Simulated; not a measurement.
The cost of calculations on Ca3Zr3N2

The system is a crystal of composition Ca3Zr3N2. A run at the r²SCAN level (8 atoms, 10×10×2 k mesh) took 63 s, on 1 thread of an Intel Xeon at 2.7 GHz. Every run below took under five minutes.

Cell: 8 atoms, space group P4/mmm, edges of 3.294, 3.294 and 15.871 Å, angles of 90°, 21.52 Å³ per atom. Single points with forces and stress, run with an electronic-structure code. Settings: no spin polarisation. Each one ran with 1 thread of an Intel Xeon at 2.7 GHz.

Method  Basis        k mesh   Gap (eV)  Pressure (GPa)  Largest force (eV/Å)  Wall time
PBE     PAW, 420 eV  6×6×2    none      0.0             0.019                 11 s
r²SCAN  PAW, 500 eV  10×10×2  none      −0.2            0.063                 63 s

No ratio is drawn from the two times, since the runs differ in settings.

The r²SCAN run was launched with:
    dft run input.yaml --threads 1 --pin off --max-ram 2560MiB --backend cpu --events-out ev --progress --plain --runs-dir out

Times are wall-clock times, each measured once on a shared host, where other jobs can slow it. The times of the program are those of a development build of December 2026. The results hold for the settings shown, and need not be converged.
